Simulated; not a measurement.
AlH2F at 2 levels of theory: results, times and hardware

AlH2F has 4 atoms, and is taken here as neutral and with spin multiplicity 1. A geometry optimisation at the B3LYP-D4/def2-TZVP level (80 basis functions) finished in 23 s, on 1 thread of an Arm Neoverse V2.

Neighbour distances at the start: Al–F 1.68 Å, H–H 0.71 Å. No bond of normal length joins AlF and H2, which come within 2.77 Å. Geometry optimisation, computed with an electronic-structure code. Settings: def2-TZVP (80 functions). B3LYP-D4 took 23 s on 1 thread of an Arm Neoverse V2. Result: energy −343.59227 hartree, dipole 1.49 D.

Neighbour distances at the start: Al–F 1.67 Å, H–H 0.71 Å. No bond of normal length joins AlF and H2, which come within 2.54 Å. Geometry optimisation, computed with an electronic-structure code. Settings: def2-mTZVP (47 functions). r²SCAN-D4 took 19 s on 1 thread of an Intel Xeon Platinum 8375C (Ice Lake). Result: energy −343.47336 hartree, dipole 1.41 D.

The B3LYP-D4/def2-TZVP run was launched with:
    dft run input.yaml --threads 1 --pin off --max-ram 2048MiB --backend cpu --events-out ev --progress --plain --runs-dir out

Each time is the wall time of a single run on a shared host, where other jobs can slow it. The program was a development build of December 2026, and later builds may differ in speed. Unless noted, its times include a search for a lower state from other starts. The results hold for the settings shown, and need not be converged.
